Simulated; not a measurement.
# How long does r²SCAN take for C4H6AlF?

C4H6AlF (SMILES [CH][C][CH+][AlH-]([CH3])[F]) has 12 atoms, and is taken here as neutral and with spin multiplicity 1. A run at the r²SCAN-D4/def2-SVP level (118 basis functions) needed 2.0 s, on 2 threads of an Intel Xeon Platinum 8488C (Sapphire Rapids).

Neighbour distances include: Al–F 1.73 Å, Al–C 1.99 to 2.08 Å, C–C 1.21 to 1.36 Å, Al–H 1.54 Å. Single points, run with an electronic-structure code. Each run used 2 threads of an Intel Xeon Platinum 8488C (Sapphire Rapids).
- r²SCAN-D4 (def2-SVP, 118 functions; no search from other starts): 2.0 s; energy −497.77922 hartree, HOMO–LUMO gap 2.09 eV
- HF (STO-3G, 40 functions): 0.32 s; energy −490.02029 hartree

No cost ratio is given, since the runs differ in settings.

The r²SCAN-D4/def2-SVP run was launched with `dft run input.yaml --threads 2 --pin off --max-ram 5220MiB --events-out events.jsonl --progress --plain --runs-dir runs`.

Each time is the wall time of a single run on a shared host, where other jobs can slow it. The times of the program are those of a development build of December 2026. Unless noted, its times include a search for a lower state from other starts. The results hold for the settings shown, and need not be converged.
